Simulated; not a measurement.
Timings for Si2H3SeCl: HF and r²SCAN

Si2H3SeCl (SMILES Cl[SiH][SiH]=[SeH+]) has 7 atoms, and is taken here with a charge of +1 and with spin multiplicity 2. A run at the r²SCAN-D4/def2-SVP level (101 basis functions) finished in 2.0 s, on 2 threads of an Intel Xeon 6975P-C (Granite Rapids). Every run below took under ten seconds.

Neighbour distances include: Si–Se 2.24 Å, Si–Cl 1.97 Å, Si–Si 2.28 Å, Se–H 1.45 Å. Single points, run with an electronic-structure code. Settings: unrestricted. Each run used 2 threads of an Intel Xeon 6975P-C (Granite Rapids).

Method     Basis                     Energy (hartree)  Wall time  Notes
r²SCAN-D4  def2-SVP (101 functions)  −3441.57374       2.0 s      no search from other starts
HF         STO-3G (48 functions)     −3400.91657       0.50 s

No ratio is drawn from the two times, since the runs differ in settings.

The r²SCAN-D4/def2-SVP run was launched with:
    dft run input.yaml --threads 2 --pin off --max-ram 4350MiB --events-out events.jsonl --progress --plain --runs-dir runs

Times are wall-clock times, each measured once on a host shared with other jobs, which makes it rough. The program was a development build of December 2026, and later builds may differ in speed. Unless noted, its times include a search for a lower state from other starts. The results hold for the settings shown, and need not be converged.
